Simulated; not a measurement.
# How long does PBE0 take for Li6H7?

Li6H7 has 13 atoms, and is taken here with a charge of −1 and with spin multiplicity 1. A run at the PBE0-D4/def2-TZVPD level (165 basis functions) took 2.5 s, on 2 threads of an Arm Neoverse V2, building on an earlier run. Every run below took under ten seconds.

Neighbour distances: Li–Li 2.40 to 2.85 Å, Li–H 1.79 to 1.97 Å, H–H 0.76 Å. No bond of normal length joins Li6H5 and H2, which come within 2.01 Å. Single points, run with an electronic-structure code. Settings: def2-TZVPD (165 functions); no search from other starts; started from an earlier run. Each run used 2 threads of an Arm Neoverse V2.
- PBE-D4: 3.3 s; energy −49.21924 hartree, HOMO–LUMO gap 0.29 eV
- PBE0-D4: 2.5 s; energy −49.25146 hartree, HOMO–LUMO gap 0.96 eV

No cost ratio is given, because of a start from an earlier run. The highest filled level lies above zero in at least one run, where the extra charge is then held only by the finite basis.

The PBE0-D4 run was launched with `dft run in.yaml --threads 2 --pin off --events-out ev --progress --plain --max-ram 4352MiB`.

Each time is the wall time of a single run on a host shared with other jobs, which makes it rough. The times of the program are those of a development build of December 2026. The results hold for the settings shown, and need not be converged.
